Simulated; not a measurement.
# How long does r²SCAN take for C2H4F3InO?

C2H4F3InO (SMILES FCO[CH2][In]([F])[F]) has 11 atoms, and is taken here as neutral and with spin multiplicity 1. A run at the r²SCAN-D4/def2-SVP level (130 basis functions) needed 3.9 s, on 2 threads of an Arm Neoverse V1.

Neighbour distances include: In–F 2.01 to 2.02 Å, In–C 2.32 Å, C–F 1.39 Å, C–O 1.37 Å. Single points, run with an electronic-structure code. Each one ran with 2 threads of an Arm Neoverse V1.
- r²SCAN-D4 (def2-SVP, 130 functions; no search from other starts; core potential): 3.9 s; energy −643.03494 hartree, HOMO–LUMO gap 3.78 eV
- HF (STO-3G, 61 functions): 0.76 s; energy −6127.94561 hartree

No ratio is drawn from the two times, since the runs differ in settings.

The r²SCAN-D4/def2-SVP run was launched with `dft run input.yaml --threads 2 --pin off --max-ram 6090MiB --events-out events.jsonl --progress --plain --runs-dir runs`.

Times are wall-clock times, each measured once on a shared host, where other jobs can slow it. The program was a development build of December 2026, and later builds may differ in speed. Unless noted, its times include a search for a lower state from other starts. Results belong to these settings; their convergence is not shown here.
